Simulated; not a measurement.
# What PBE and HSE06 cost for WSi127

The system is a supercell of composition WSi127 with a charge of +1 per cell. A run at the HSE06 level (128 atoms, 1×1×1 shifted k mesh) needed 97 s, on one NVIDIA H100 GPU and 4 threads of an AMD EPYC 7R13 (Zen 3), building on an earlier run. Every run below took under five minutes.

Cell: 128 atoms, edges of 15.471 Å, angles of 60°, 20.46 Å³ per atom. Single points with forces, computed with an electronic-structure code. Settings: spin-polarised; total moment held. Hardware for each run: one NVIDIA H100 GPU and 4 threads of an AMD EPYC 7R13 (Zen 3).

| Method | Basis | k mesh | Gap (eV) | Largest force (eV/Å) | Net moment (μB) | Wall time | Notes |
| --- | --- | --- | --- | --- | --- | --- | --- |
| PBE | PAW (an earlier set), 420 eV | 1×1×1 shifted | 0.02 | 0.030 | 1.00 | 4.7 s | started from an earlier run |
| r²SCAN | PAW (an earlier set), 500 eV | 2×2×2 shifted | none | 0.192 | 1.00 | 1.9 min |  |
| HSE06 | PAW (an earlier set), 420 eV | 1×1×1 shifted | – | 0.153 | – | 97 s | started from an earlier run; also populations, field gradients and analysis of states |

No ratio to PBE is drawn for r²SCAN or HSE06, since the runs differ in settings. At one k point in this cell, the results of HSE06 may be off.

Each time is the wall time of a single run on a shared host, where other jobs can slow it. Other jobs may have used the GPU too. The program was a development build of December 2026, and later builds may differ in speed. With spin, its times can include a search for a lower state. Gaps lie between the cell's highest filled and lowest empty level on the k mesh. Results belong to these settings; their convergence is not shown here.
